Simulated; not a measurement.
# What PBE and r²SCAN cost for MgIr

The system is a crystal of composition MgIr. A relaxation of cell and atoms at the r²SCAN level (2 atoms, 24×24×24 k mesh) took 5.7 min, on 1 thread of a virtual AMD Turin (Zen 5). Every run below took under ten minutes.

Starting cell: 2 atoms, space group R-3m, edges of 4.727 Å, angles of 34.3°, 14.98 Å³ per atom. Relaxations of cell and atoms, computed with an electronic-structure code. Settings: no spin polarisation.
- PBE (plane waves to 420 eV with PAW; 6×6×6 mesh): 6.8 s on 1 thread of an Intel Xeon at 2.7 GHz; relaxed volume 15.48 Å³/atom, no gap
- r²SCAN (plane waves to 500 eV with PAW; 24×24×24 mesh): 5.7 min on 1 thread of a virtual AMD Turin (Zen 5); relaxed volume 15.07 Å³/atom, no gap

No ratio is drawn from the two times, since the runs differ in hardware and settings.

The r²SCAN run was launched with `dft run input.yaml --threads 1 --pin off --max-ram 3072MiB --backend cpu --events-out ev --progress --plain --runs-dir out`.

Times are wall-clock times, each measured once on a shared host, where other jobs can slow it. The program was a development build of December 2026, and later builds may differ in speed. Results belong to these settings; their convergence is not shown here.
